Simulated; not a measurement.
How long does CCSD(T) take for C2H6TeZn?

C2H6TeZn (SMILES [CH3][Zn][Te]C) has 10 atoms, and is taken here as neutral and with spin multiplicity 1. A run at the CCSD(T)/def2-TZVPP level (260 basis functions) took 2.8 min, on 4 threads of an Intel Xeon Platinum 8488C (Sapphire Rapids). Every run below took under five minutes.

Neighbour distances: Zn–Te 2.49 Å, C–Te 2.16 Å, Zn–C 1.95 Å, C–H 1.09 Å. Single points, run with an electronic-structure code. Settings: core potential. Hardware for each run: 4 threads of an Intel Xeon Platinum 8488C (Sapphire Rapids).

Method     Basis                       Energy (hartree)  Correlation energy (hartree)  HOMO–LUMO gap (eV)  Dipole (D)  Wall time  Notes
LDA        def2-TZVPP (260 functions)  −2123.25377       –                             3.12                –           1.1 s
revPBE-D4  def2-TZVPP (260 functions)  −2127.22663       –                             3.20                –           1.6 s
B97M-V     def2-TZVPP (260 functions)  −2126.93635       –                             3.45                –           6.0 s
r²SCAN-D4  def2-TZVPP (260 functions)  −2127.34599       –                             3.61                1.47        3.5 s      also forces
HSE06-D4   def2-TZVPP (260 functions)  −2126.96337       –                             4.15                –           3.0 s
LC-ωPBE    def2-TZVPP (260 functions)  −2127.05959       –                             9.30                –           2.3 s
PBE0-D4    def2-TZVPP (260 functions)  −2126.97227       –                             4.90                –           2.7 s
B2PLYP     def2-TZVPP (260 functions)  −2126.76849       –                             –                   –           4.8 s      15 frozen orbitals
MP2        def2-QZVPP (476 functions)  −2125.69128       −1.55522                      –                   –           17 s       15 frozen orbitals
RPA@PBE    def2-TZVPP (260 functions)  −2125.86567       −1.84642                      –                   –           4.7 s      15 frozen orbitals
CCSD(T)    def2-TZVPP (260 functions)  −2125.42059       −1.33148                      –                   –           2.8 min    15 frozen orbitals

At the same numerical settings on the same kind of machine, B2PLYP/def2-TZVPP took about 4.4 times as long as LDA/def2-TZVPP, RPA@PBE/def2-TZVPP about 4.3 times and CCSD(T)/def2-TZVPP about 150 times. No ratio to LDA/def2-TZVPP is drawn for r²SCAN-D4/def2-TZVPP or MP2/def2-QZVPP, since the runs differ in settings.

The CCSD(T)/def2-TZVPP run was launched with:
    dft run in.yaml --threads 4 --pin off --events-out ev --progress --plain --max-ram 10444MiB

Times are wall-clock times, each measured once on a shared host, where other jobs can slow it. The times of the program are those of a development build of December 2026. Unless noted, its times include a search for a lower state from other starts. Results belong to these settings; their convergence is not shown here.
